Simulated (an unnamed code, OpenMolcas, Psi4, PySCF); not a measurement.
H2Se at 18 levels of theory: results, times and hardware

H2Se has 3 atoms, and is taken here with a charge of +1 and with spin multiplicity 2. A run at the CCSD(T)/def2-TZVPPD level (91 basis functions) needed 18 s in the unnamed code, on 1 thread of an Arm Neoverse V1.

Neighbour distances: Se–H 1.47 Å. Single points, computed with the unnamed code. Settings: unrestricted. Each run used 1 thread of an Arm Neoverse V1.

Method    Basis                       Energy (hartree)  Correlation energy (hartree)  Wall time  Notes
PBE       def2-TZVPPD (91 functions)  −2402.02490       –                             5.1 s
revPBE    def2-TZVPPD (91 functions)  −2402.19625       –                             5.1 s
r²SCAN    def2-TZVPPD (91 functions)  −2402.37662       –                             13 s
HF        def2-TZVPPD (91 functions)  −2400.68349       –                             2.2 s
B3LYP     def2-TZVPPD (91 functions)  −2402.42798       –                             6.9 s
PBE0      def2-TZVPPD (91 functions)  −2402.10383       –                             6.9 s
ωB97M-V   def2-TZVPPD (91 functions)  −2402.24605       –                             41 s
B2PLYP    def2-TZVPPD (91 functions)  −2402.00941       –                             9.3 s      9 frozen orbitals
MP2       def2-TZVPPD (91 functions)  −2400.93389       −0.25041                      2.5 s      9 frozen orbitals
RPA@PBE   def2-TZVPPD (91 functions)  −2401.07862       −0.41441                      7.5 s      9 frozen orbitals
CCSD(T)   def2-TZVPPD (91 functions)  −2400.95800       −0.27452                      18 s       9 frozen orbitals
CCSDT     STO-3G (20 functions)       −2374.46957       −0.03951                      0.89 s     9 frozen orbitals
CCSDT(Q)  STO-3G (20 functions)       −2374.46957       −0.03951                      2.9 s      9 frozen orbitals
full CI   STO-3G (20 functions)       −2374.46957       –                             0.50 s     9 frozen orbitals

No ratio to PBE/def2-TZVPPD is drawn for the higher levels, because of different settings or searches for a lower state. MP2/def2-TZVPPD gives 91 % of the correlation energy of CCSD(T)/def2-TZVPPD.

The geometry is the same as above. Single points, run with Psi4 1.11. Settings: def2-TZVPPD (91 functions); unrestricted. Each run used 1 thread of an Intel Xeon at 2.5 GHz (Skylake/Cascade Lake).

Method      Energy (hartree)  Correlation energy (hartree)  Notes
PBE         −2402.02490       –
M06-L       −2402.32236       –
HF          −2400.68349       –                             also forces
ωB97M-V     −2402.24604       –
DSD-PBEP86  −2401.55189       –                             9 frozen orbitals; density fitting for correlation
MP2         −2400.93389       −0.25041                      9 frozen orbitals
MP3         −2400.94435       −0.26087                      9 frozen orbitals
CCSD(T)     −2400.95800       −0.27452                      9 frozen orbitals

MP2 gives 91 % of the correlation energy of CCSD(T).

The geometry is the same as above. Single points, run with PySCF 2.14.0. Settings: SBKJC (12 functions); unrestricted; core potential. Each run used 1 thread of an AMD EPYC 9R45 (Zen 5).

Method   Energy (hartree)  Correlation energy (hartree)
PBE      −10.15618         –
r²SCAN   −10.15915         –
B3LYP    −10.15948         –
B2PLYP   −10.07795         –
MP2      −9.97330          −0.03677
CISD     −9.98789          −0.05136
CCSD(T)  −9.98920          −0.05267
CCSDT    −9.98927          −0.05273

No ratio to PBE is drawn for the higher levels, because of a very short run.

The geometry is the same as above. Single points, run with OpenMolcas 26.06. Settings: def2-TZVPPD (91 functions). Each one ran with 1 thread of an Arm Neoverse N1.

Method   Energy (hartree)  Notes
PBE      −2402.02490       unrestricted
r²SCAN   −2402.37645       unrestricted
HF       −2400.68349       unrestricted
PBE0     −2402.10383       unrestricted
CCSD(T)  −2400.95800       9 frozen orbitals; restricted open-shell

The CCSD(T)/def2-TZVPPD (unnamed code) run was launched with:
    dft run molecule.yaml --threads 1 --pin off --max-ram 3480MiB --events-out events.jsonl --progress --plain --runs-dir runs

Each time is the wall time of a single run on a shared host, where other jobs can slow it. The unnamed code was a development build of December 2026, and later builds may differ in speed. Unless noted, its times include a search for a lower state from other starts. Results belong to these settings; their convergence is not shown here.
